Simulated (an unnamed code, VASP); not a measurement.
What r²SCAN cost for PdGe2S3

The system is a crystal of composition PdGe2S3. A relaxation of cell and atoms at the r²SCAN+rVV10 level (6 atoms, 12×12×4 k mesh) needed 2.2 h in VASP, with 1 MPI rank on an Intel Xeon.

Starting cell: 6 atoms, space group P-3m1, edges of 3.690, 3.690 and 8.626 Å, angles of 90°, 90° and 120°, 16.95 Å³ per atom. Relaxation of cell and atoms, computed with VASP 6.6.1. Settings: plane waves to 550 eV with PAW (Ge_d, Pd, S); a 12×12×4 k mesh; no spin polarisation. r²SCAN+rVV10 took 2.2 h with 1 MPI rank on an Intel Xeon. Result: relaxed volume 17.27 Å³/atom, no gap.

The time of r²SCAN+rVV10 includes a first relaxation with PBE, which took 24 min.

Starting cell: 6 atoms, space group P1, edges of 3.679, 3.635 and 8.677 Å, angles of 90.2°, 89.7° and 120.8°, 16.62 Å³ per atom. Relaxation of cell and atoms, computed with the unnamed code. Settings: plane waves to 420 eV with PAW; a 6×6×2 k mesh; no spin polarisation; PBEsol. Result: relaxed volume 16.95 Å³/atom, no gap.

Each step of the r²SCAN+rVV10 run was launched with:
    mpirun -np 1 vasp_std > vasp.out

Times are wall-clock times, each measured once on a shared host, where other jobs can slow it. The unnamed code was a development build of December 2026. The results hold for the settings shown, and need not be converged.
